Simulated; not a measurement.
# The cost of calculations on Li15Nb16O47F

The system is a supercell of composition Li15Nb16O47F with a charge of +1 per cell. A run at the r²SCAN level (79 atoms, 1×1×1 k mesh) needed 46 s, on 8 threads of an Intel Xeon Platinum 8375C (Ice Lake). Every run below took under five minutes.

Cell: 79 atoms, edges of 11.101 Å, angles of 55.7°, 11.04 Å³ per atom. Single points with forces, computed with an electronic-structure code. Settings: spin-polarised; total moment held. Hardware for each run: 8 threads of an Intel Xeon Platinum 8375C (Ice Lake).

| Method | Basis | k mesh | Gap (eV) | Largest force (eV/Å) | Net moment (μB) | Wall time | Notes |
| --- | --- | --- | --- | --- | --- | --- | --- |
| PBE | PAW (an earlier set), 420 eV | 2×2×2 shifted | none | 0.254 | 1.00 | 1.9 min | started from an earlier run; also populations, field gradients and analysis of states |
| r²SCAN | PAW (an earlier set), 500 eV | 1×1×1 | 0.12 | 0.189 | 1.00 | 46 s |  |

No cost ratio is given, since the runs differ in settings.

The r²SCAN run was launched with `dft run input.yaml --threads 8 --pin off --max-ram 19783MiB --backend cpu --events-out ev --progress --plain --runs-dir out`.

Times are wall-clock times, each measured once on a host shared with other jobs, which makes it rough. The times of the program are those of a development build of December 2026. With spin, its times can include a search for a lower state. Gaps lie between the cell's highest filled and lowest empty level on the k mesh. The 1×1×1 mesh is coarse, and a denser one would cost more. Some runs may not have reached the lowest state. The results hold for the settings shown, and need not be converged.
